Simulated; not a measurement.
# Ta3N2 at 2 levels of theory: results, times and hardware

The system is a crystal of composition Ta3N2. A run at the r²SCAN level (10 atoms, 6×6×6 k mesh) took 40 s, on 1 thread of an Arm Neoverse V1. Every run below took under a minute.

Starting cell: 10 atoms, space group P-31m, edges of 5.350, 5.350 and 5.400 Å, angles of 90°, 90° and 120°, 13.39 Å³ per atom. Relaxation of cell and atoms, run with an electronic-structure code. Settings: plane waves to 420 eV with PAW; a 4×4×3 k mesh; no spin polarisation. PBE took 29 s on 1 thread of an Arm Neoverse V1. Result: relaxed volume 12.48 Å³/atom, no gap.

Another cell: 10 atoms, space group P-31m, edges of 5.278, 5.278 and 5.181 Å, angles of 90°, 90° and 120°, 12.50 Å³ per atom. Single point with forces and stress, run with an electronic-structure code. Settings: plane waves to 500 eV with PAW; a 6×6×6 k mesh; no spin polarisation. r²SCAN took 40 s on 1 thread of an Arm Neoverse V1. Result: no gap, pressure −4.2 GPa, largest force 0.129 eV/Å.

The r²SCAN run was launched with `dft run input.yaml --threads 1 --pin off --max-ram 2560MiB --backend cpu --events-out ev --progress --plain --runs-dir out`.

Times are wall-clock times, each measured once on a shared host, where other jobs can slow it. The program was a development build of December 2026, and later builds may differ in speed. The results hold for the settings shown, and need not be converged.
